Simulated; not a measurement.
How long does HSE06 take for LaAl3N4?

The system is a crystal of composition LaAl3N4. A run at the HSE06 level (8 atoms, 4×4×4 k mesh) took 2.5 min, on 4 threads of an Arm Neoverse V2.

Cell: 8 atoms, space group Cm, edges of 6.333, 6.333 and 5.456 Å, angles of 101.8°, 101.8° and 30.2°, 13.44 Å³ per atom. Single points with forces, stress and bands on a path, run with an electronic-structure code. Settings: no spin polarisation. Each run used 4 threads of an Arm Neoverse V2.

Method  Basis        k mesh  Gap (eV)  Pressure (GPa)  Largest force (eV/Å)  Wall time  Notes
PBE     PAW, 420 eV  8×8×6   2.04      2.9             0.309                 16 s       also fields on a grid
r²SCAN  PAW, 500 eV  8×8×6   2.44      0.0             0.003                 26 s
HSE06   PAW, 420 eV  4×4×4   3.27      −0.7            0.141                 2.5 min
PBE0    PAW, 420 eV  4×4×4   3.98      −0.8            0.125                 2.7 min

No ratio to PBE is drawn for r²SCAN, HSE06 or PBE0, since the runs differ in settings.

Starting cell: 8 atoms, space group Cm, edges of 6.358, 6.358 and 5.497 Å, angles of 101.7°, 101.7° and 30.3°, 13.68 Å³ per atom. Relaxation of cell and atoms, run with an electronic-structure code. Further output: fields on a grid. Settings: plane waves to 500 eV with PAW; an 8×8×4 k mesh; no spin polarisation. r²SCAN took 94 s on 4 threads of an Arm Neoverse V2. Result: relaxed volume 13.44 Å³/atom, gap 2.44 eV.

The HSE06 run was launched with:
    dft run input.yaml --threads 4 --pin off --max-ram 6451MiB --backend cpu --events-out ev --progress --plain --runs-dir out

Each time is the wall time of a single run on a host shared with other jobs, which makes it rough. The times of the program are those of a development build of December 2026. Gaps are read on the k mesh, which can miss the band edges. The results hold for the settings shown, and need not be converged.
